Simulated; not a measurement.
# Zn2N2H6: results and run times by method

Zn2N2H6 has 10 atoms, and is taken here with a charge of −1 and with spin multiplicity 2. A run at the PBE0-D4/def2-TZVPD level (230 basis functions) took 22 s, on 4 threads of an Arm Neoverse V1, building on an earlier run.

Neighbour distances: Zn–Zn 2.90 Å, Zn–N 2.03 Å, Zn–H 1.56 Å, N–H 1.02 Å. Single points, run with an electronic-structure code. Settings: def2-TZVPD (230 functions); unrestricted; no search from other starts; started from an earlier run. Each run used 4 threads of an Arm Neoverse V1.
- PBE-D4: 19 s; energy −3671.31744 hartree
- r²SCAN-D4: 45 s; energy −3671.89706 hartree
- PBE0-D4: 22 s; energy −3671.35808 hartree

No ratio to PBE-D4 is drawn for r²SCAN-D4 or PBE0-D4, because of a start from an earlier run. The highest filled level lies above zero in at least one run, where the extra charge is then held only by the finite basis.

The PBE0-D4 run was launched with `dft run in.yaml --threads 4 --pin off --events-out ev --progress --plain --max-ram 3916MiB`.

Each time is the wall time of a single run on a host shared with other jobs, which makes it rough. The program was a development build of December 2026, and later builds may differ in speed. The results hold for the settings shown, and need not be converged.
